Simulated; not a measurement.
# Timings for C2H3AlF2: PBE, CCSD(T) and more

C2H3AlF2 has 8 atoms, and is taken here as neutral and with spin multiplicity 1. A run at the CCSD(T)/def2-QZVPP level (388 basis functions) took 15 s, on one NVIDIA H100 GPU and 2 threads of an AMD EPYC 7R13 (Zen 3). Every run below took under a minute.

Neighbour distances include: Al–F 2.21 Å, Al–C 1.98 Å, C–F 1.33 to 1.41 Å, C–C 1.32 Å. Single points, computed with an electronic-structure code.

| Method | Basis | Energy (hartree) | Correlation energy (hartree) | HOMO–LUMO gap (eV) | Dipole (D) | Wall time | Hardware | Notes |
| --- | --- | --- | --- | --- | --- | --- | --- | --- |
| PBE-D4 | def2-TZVPP (208 functions) | −519.77240 | – | 4.58 | 1.26 | 2.3 s | 2 threads, AMD EPYC 7R13 (Zen 3) | also forces |
| r²SCAN-D4 | def2-TZVPP (208 functions) | −520.03911 | – | 5.23 | 1.28 | 4.0 s | 2 threads, AMD EPYC 7R13 (Zen 3) | also forces |
| B3LYP-D4 | def2-TZVPP (208 functions) | −520.23052 | – | 6.28 | 1.22 | 4.0 s | 2 threads, AMD EPYC 7R13 (Zen 3) | also forces |
| PBE0-D4 | def2-TZVPP (208 functions) | −519.79694 | – | 6.72 | – | 2.9 s | 2 threads, AMD EPYC 7R13 (Zen 3) |  |
| ωB97M-V | def2-TZVPP (208 functions) | −520.09889 | – | 10.59 | 1.25 | 8.5 s | 2 threads, AMD EPYC 7R13 (Zen 3) | also forces |
| B2PLYP | def2-TZVPP (208 functions) | −519.90274 | – | – | – | 5.0 s | 2 threads, AMD EPYC 7R13 (Zen 3) | 9 frozen orbitals |
| CCSD(T) | def2-TZVPP (208 functions) | −519.28684 | −0.94690 | – | – | 7.5 s | 1 × NVIDIA H100 + 2 threads, AMD EPYC 7R13 (Zen 3) | 9 frozen orbitals |
| CCSD(T) | def2-QZVPP (388 functions) | −519.37653 | −1.01718 | – | – | 15 s | 1 × NVIDIA H100 + 2 threads, AMD EPYC 7R13 (Zen 3) | 9 frozen orbitals |

At the same numerical settings on the same kind of machine, r²SCAN-D4/def2-TZVPP took about 1.8 times as long as PBE-D4/def2-TZVPP, and ωB97M-V/def2-TZVPP about 3.8 times. No ratio to PBE-D4/def2-TZVPP is drawn for some of the others, since the runs differ in hardware or settings.

The CCSD(T)/def2-QZVPP run was launched with `dft run in.yaml --threads 2 --pin off --events-out ev --progress --plain --max-ram 32768MiB --backend cuda --devices 0, --max-vram 18GiB`.

Times are wall-clock times, each measured once on a shared host, where other jobs can slow it. Other jobs may have used the GPU too. The program was a development build of December 2026, and later builds may differ in speed. Unless noted, its times include a search for a lower state from other starts. The results hold for the settings shown, and need not be converged.
